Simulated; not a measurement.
# The cost of calculations on ReI4

The system is a crystal of composition ReI4. A run at the r²SCAN level (5 atoms, 4×4×8 k mesh) needed 2.4 min, on 1 thread of an Intel Xeon Platinum 8375C (Ice Lake). Every run below took under five minutes.

Cell: 5 atoms, space group Cmmm, edges of 7.461, 7.461 and 3.915 Å, angles of 90°, 90° and 80.1°, 42.94 Å³ per atom. Single points with forces, stress and populations, computed with an electronic-structure code. Settings: a 4×4×8 k mesh; spin-polarised. Each run used 1 thread of an Intel Xeon Platinum 8375C (Ice Lake).
- PBE (plane waves to 420 eV with PAW; started from an earlier run; also bands on a path, DOS and Bader charges): 2.9 min; no gap, pressure 0.0 GPa, largest force 0.004 eV/Å, net moment 2.30 μB
- r²SCAN (plane waves to 500 eV with PAW): 2.4 min; no gap, pressure −0.2 GPa, largest force 0.072 eV/Å, net moment 2.59 μB

No cost ratio is given, since the runs differ in settings.

The r²SCAN run was launched with `dft run input.yaml --threads 1 --pin off --max-ram 2560MiB --backend cpu --events-out ev --progress --plain --runs-dir out`.

Times are wall-clock times, each measured once on a host shared with other jobs, which makes it rough. The times of the program are those of a development build of December 2026. With spin, its times can include a search for a lower state. Some runs may not have reached the lowest state. The results hold for the settings shown, and need not be converged.
